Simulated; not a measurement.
How long does RPA@PBE take for Be2S2?

Be2S2 has 4 atoms, and is taken here with a charge of +1 and with spin multiplicity 4, which need not be its ground state. A run at the RPA@PBE/def2-TZVP level (112 basis functions) needed 2.8 s, on 4 threads of an Arm Neoverse V1, building on an earlier run. Every run below took under ten seconds.

Neighbour distances: Be–S 2.04 Å, Be–Be 2.37 Å. Single points, run with an electronic-structure code. Settings: def2-TZVP (112 functions); unrestricted; started from an earlier run. Each one ran with 4 threads of an Arm Neoverse V1.

Method      Energy (hartree)  Correlation energy (hartree)  Wall time  Notes
PBE-D4      −825.17017        –                             4.1 s      no search from other starts
r²SCAN-D4   −825.50042        –                             7.0 s      no search from other starts
HF          −824.09133        –                             1.6 s      no search from other starts
B3LYP-D4    −825.61603        –                             3.2 s      no search from other starts
PBE0-D4     −825.24217        –                             5.0 s
r²SCAN0-D4  −825.49145        –                             6.5 s      no search from other starts
B2PLYP      −825.28773        –                             2.1 s      10 frozen orbitals; no search from other starts
MP2         −824.47625        −0.38491                      1.2 s      10 frozen orbitals; no search from other starts
RPA@PBE     −824.78988        −0.79282                      2.8 s      10 frozen orbitals; no search from other starts

No ratio to PBE-D4 is drawn for the higher levels, because of different settings or a start from an earlier run.

The RPA@PBE run was launched with:
    dft run in.yaml --threads 4 --pin off --events-out ev --progress --plain --max-ram 3916MiB

Times are wall-clock times, each measured once on a host shared with other jobs, which makes it rough. The times of the program are those of a development build of December 2026. Unless noted, its times include a search for a lower state from other starts. Results belong to these settings; their convergence is not shown here.
